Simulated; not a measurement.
# SnGeNH5O at 2 levels of theory: results, times and hardware

SnGeNH5O (SMILES [NH2][Ge-]=[O+][SnH3]) has 9 atoms, and is taken here as neutral and with spin multiplicity 1. A run at the r²SCAN-D4/def2-SVP level (111 basis functions) took 1.7 s, on 2 threads of an Intel Xeon Platinum 8375C (Ice Lake). Every run below took under ten seconds.

Neighbour distances include: Sn–O 1.92 Å, Ge–O 1.77 Å, Ge–N 1.82 Å, Sn–H 1.66 to 1.67 Å. Single points, computed with an electronic-structure code. Hardware for each run: 2 threads of an Intel Xeon Platinum 8375C (Ice Lake).

| Method | Basis | Energy (hartree) | HOMO–LUMO gap (eV) | Wall time | Notes |
| --- | --- | --- | --- | --- | --- |
| r²SCAN-D4 | def2-SVP (111 functions) | −2423.94206 | 4.52 | 1.7 s | no search from other starts; core potential |
| HF | STO-3G (60 functions) | −8145.57386 | – | 0.73 s |  |

No cost ratio is given, since the runs differ in settings.

The r²SCAN-D4/def2-SVP run was launched with `dft run input.yaml --threads 2 --pin off --max-ram 4350MiB --events-out events.jsonl --progress --plain --runs-dir runs`.

Each time is the wall time of a single run on a host shared with other jobs, which makes it rough. The times of the program are those of a development build of December 2026. Unless noted, its times include a search for a lower state from other starts. Results belong to these settings; their convergence is not shown here.
